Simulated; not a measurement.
# How long does HSE06 take for LiBSe2?

The system is a crystal of composition LiBSe2. A run at the HSE06 level (4 atoms, 6×6×4 k mesh) finished in 2.0 min, on 4 threads of an Arm Neoverse N1.

Cell: 4 atoms, space group P3m1, edges of 3.580, 3.580 and 6.939 Å, angles of 90°, 90° and 120°, 19.25 Å³ per atom. Single points with forces, stress and bands on a path, run with an electronic-structure code. Settings: no spin polarisation. Hardware for each run: 4 threads of an Arm Neoverse N1.

| Method | Basis | k mesh | Gap (eV) | Pressure (GPa) | Largest force (eV/Å) | Wall time | Notes |
| --- | --- | --- | --- | --- | --- | --- | --- |
| PBE | PAW, 420 eV | 12×12×4 | none | −0.7 | 0.192 | 8.0 s | also fields on a grid |
| r²SCAN | PAW, 500 eV | 12×12×4 | 0.25 | −1.7 | 0.002 | 16 s |  |
| HSE06 | PAW, 420 eV | 6×6×4 | 0.66 | −2.4 | 0.204 | 2.0 min |  |

No ratio to PBE is drawn for r²SCAN or HSE06, since the runs differ in settings.

The HSE06 run was launched with `dft run input.yaml --threads 4 --pin off --max-ram 3686MiB --backend cpu --events-out ev --progress --plain --runs-dir out`.

Each time is the wall time of a single run on a host shared with other jobs, which makes it rough. The program was a development build of December 2026, and later builds may differ in speed. Gaps are read on the k mesh, which can miss the band edges. The results hold for the settings shown, and need not be converged.
